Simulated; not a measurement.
# What PBE and RPA@PBE cost for In9Sb9

In9Sb9 has 18 atoms, and is taken here as neutral and with spin multiplicity 1. A run at the RPA@PBE/def2-SVP level (468 basis functions) took 21 s, on one NVIDIA H100 GPU and 2 threads of an AMD EPYC 7R13 (Zen 3), building on an earlier run. Every run below took under a minute.

Neighbour distances: In–Sb 2.78 to 2.92 Å, In–In 3.34 Å. Single points, computed with an electronic-structure code. Settings: def2-SVP (468 functions); no search from other starts; core potential; started from an earlier run. Each run used one NVIDIA H100 GPU and 2 threads of an AMD EPYC 7R13 (Zen 3).
- PBE-D4 (density fitting; also forces): 9.0 s; energy −3874.38533 hartree, HOMO–LUMO gap 0.66 eV
- r²SCAN-D4 (density fitting): 8.0 s; energy −3875.80907 hartree, HOMO–LUMO gap 0.82 eV
- PBE0-D4 (density fitting): 13 s; energy −3874.45740 hartree, HOMO–LUMO gap 1.75 eV
- MP2 (72 frozen orbitals): 18 s; energy −3858.74408 hartree, correlation energy −1.83745 hartree
- RPA@PBE (72 frozen orbitals): 21 s; energy −3859.48556 hartree, correlation energy −2.87675 hartree

No ratio to PBE-D4 is drawn for the higher levels, since the runs differ in settings.

The RPA@PBE run was launched with `dft run in.yaml --threads 2 --pin off --events-out ev --progress --plain --max-ram 32768MiB --backend cuda --devices 0, --max-vram 18GiB`.

Times are wall-clock times, each measured once on a host shared with other jobs, which makes it rough. Other jobs may have used the GPU too. The program was a development build of December 2026, and later builds may differ in speed. Results belong to these settings; their convergence is not shown here.
